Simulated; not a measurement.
# What r²SCAN and PBE0 cost for C4H8OSi

C4H8OSi (SMILES C=CC(O)=C[SiH3]) has 14 atoms, and is taken here as neutral and with spin multiplicity 3, which need not be its ground state. A run at the PBE0/def2-SVPD level (191 basis functions) took 9.3 s, on 2 threads of an Intel Xeon 6975P-C (Granite Rapids). Every run below took under ten seconds.

Neighbour distances include: Si–C 1.85 Å, C–O 1.35 Å, C–C 1.34 to 1.47 Å, Si–H 1.49 to 1.50 Å. Single point, computed with an electronic-structure code. Settings: def2-SVPD (191 functions); unrestricted. PBE0 took 9.3 s on 2 threads of an Intel Xeon 6975P-C (Granite Rapids). Result: energy −521.16073 hartree.

Another geometry was used too. Neighbour distances include: Si–C 1.87 Å, C–O 1.36 Å, C–C 1.33 to 1.46 Å, Si–H 1.46 to 1.47 Å. Single point, computed with an electronic-structure code. Settings: def2-SVP (128 functions); unrestricted; no search from other starts. r²SCAN-D4 took 3.6 s on 2 threads of an Intel Xeon 6975P-C (Granite Rapids). Result: energy −521.37672 hartree.

The PBE0/def2-SVPD run was launched with `dft run input.yaml --threads 2 --pin off --max-ram 5220MiB --events-out events.jsonl --progress --plain --runs-dir runs`.

Times are wall-clock times, each measured once on a host shared with other jobs, which makes it rough. The program was a development build of December 2026, and later builds may differ in speed. Unless noted, its times include a search for a lower state from other starts. The results hold for the settings shown, and need not be converged.
